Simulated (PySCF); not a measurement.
# C7H9F: results and run times by method

C7H9F (SMILES FC12C=CC(CC1)C2) has 17 atoms, and is taken here as neutral and with spin multiplicity 1. A TDDFT calculation at the PBE0/def2-SVPD level (235 basis functions) needed 45 s in PySCF, on 1 thread of an Arm Neoverse V2. Every run below took under five minutes.

Neighbour distances: C–F 1.37 Å, C–C 1.33 to 1.55 Å, C–H 1.07 to 1.09 Å. TDDFT calculation with polarisability, run with PySCF 2.14.0 (with in-house routines). Settings: def2-SVPD (235 functions); density fitting. PBE0 (6 singlets and 2 triplets) took 45 s on 1 thread of an Arm Neoverse V2. Result: lowest singlet excitation 6.68 eV, HOMO–LUMO gap 7.35 eV.

Another geometry was used too. Neighbour distances: C–F 1.36 Å, C–C 1.34 to 1.56 Å, C–H 1.09 to 1.10 Å. TDDFT calculation with polarisability, run with PySCF 2.14.0 (with in-house routines). Settings: def2-SVPD (235 functions); density fitting; continuum solvent, chloroform. B3LYP (6 singlets) took 91 s on 1 thread of an Intel Xeon at 2.5 GHz. Result: lowest singlet excitation 6.44 eV, HOMO–LUMO gap 6.80 eV.

Times are wall-clock times, each measured once on a shared host, where other jobs can slow it. Results belong to these settings; their convergence is not shown here.
